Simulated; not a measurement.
CHCuSi: results and run times by method

CHCuSi (SMILES [CH]1=[Si+][Cu-]1) has 4 atoms, and is taken here as neutral and with spin multiplicity 3, which need not be its ground state. A run at the PBE0/def2-TZVPD level (137 basis functions) took 40 s, on 1 thread of an Arm Neoverse V2.

Neighbour distances: Cu–Si 2.33 Å, Cu–C 1.90 Å, Si–C 1.70 Å, C–H 1.10 Å. Single point, computed with an electronic-structure code. Settings: def2-TZVPD (137 functions); unrestricted. PBE0 took 40 s on 1 thread of an Arm Neoverse V2. Result: energy −1968.17593 hartree.

Another geometry was used too. Neighbour distances: Cu–Si 2.34 Å, Cu–C 1.94 Å, Si–C 1.73 Å, C–H 1.07 Å. Single point, run with an electronic-structure code. Settings: def2-SVP (68 functions); unrestricted; no search from other starts. r²SCAN-D4 took 4.2 s on 1 thread of an Arm Neoverse V2. Result: energy −1968.15017 hartree.

The PBE0/def2-TZVPD run was launched with:
    dft run input.yaml --threads 1 --pin off --max-ram 2610MiB --events-out events.jsonl --progress --plain --runs-dir runs

Times are wall-clock times, each measured once on a shared host, where other jobs can slow it. The program was a development build of December 2026, and later builds may differ in speed. Unless noted, its times include a search for a lower state from other starts. The results hold for the settings shown, and need not be converged.
